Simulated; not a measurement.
# Timings for CH3NSi2: HF and r²SCAN

CH3NSi2 has 7 atoms, and is taken here as neutral and with spin multiplicity 1. A run at the r²SCAN-D4/def2-SVP level (79 basis functions) finished in 2.1 s, on 1 thread of an Intel Xeon at 2.7 GHz. Every run below took under ten seconds.

Neighbour distances include: Si–Si 2.37 Å, Si–N 1.66 to 2.22 Å, Si–C 1.91 Å, C–N 1.41 Å. Single points, computed with an electronic-structure code. Hardware for each run: 1 thread of an Intel Xeon at 2.7 GHz.
- r²SCAN-D4 (def2-SVP, 79 functions; no search from other starts): 2.1 s; energy −673.20803 hartree, HOMO–LUMO gap 3.21 eV
- HF (STO-3G, 31 functions): 0.24 s; energy −663.98554 hartree

No ratio is drawn from the two times, since the runs differ in settings.

The r²SCAN-D4/def2-SVP run was launched with `dft run input.yaml --threads 1 --pin off --max-ram 2610MiB --events-out events.jsonl --progress --plain --runs-dir runs`.

Times are wall-clock times, each measured once on a host shared with other jobs, which makes it rough. The times of the program are those of a development build of December 2026. Unless noted, its times include a search for a lower state from other starts. The results hold for the settings shown, and need not be converged.
